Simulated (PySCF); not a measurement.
# How long does PBE0 take for C5H10BNS?

C5H10BNS (SMILES CCB(CC)N=C=S) has 18 atoms, and is taken here as neutral and with spin multiplicity 1. An NMR calculation at the PBE0/pcSseg-1 level (193 basis functions) took 35 s in PySCF, on 1 thread of an Arm Neoverse V2. Every run below took under a minute.

Neighbour distances include: C–S 1.58 Å, C–N 1.19 Å, B–N 1.43 Å, C–C 1.54 Å. NMR calculations, computed with PySCF 2.14.0 (with in-house routines). Settings: pcSseg-1 (193 functions); density fitting. Hardware for each run: 1 thread of an Arm Neoverse V2.
- KT2: 36 s; mean C shielding 141.6 ppm, mean H shielding 30.15 ppm, HOMO–LUMO gap 3.42 eV
- PBE0 (also field gradients and fields on a grid): 35 s; mean C shielding 140.9 ppm, mean H shielding 30.28 ppm, HOMO–LUMO gap 5.34 eV

No cost ratio is given, since the runs differ in settings.

Each time is the wall time of a single run on a host shared with other jobs, which makes it rough. The results hold for the settings shown, and need not be converged.
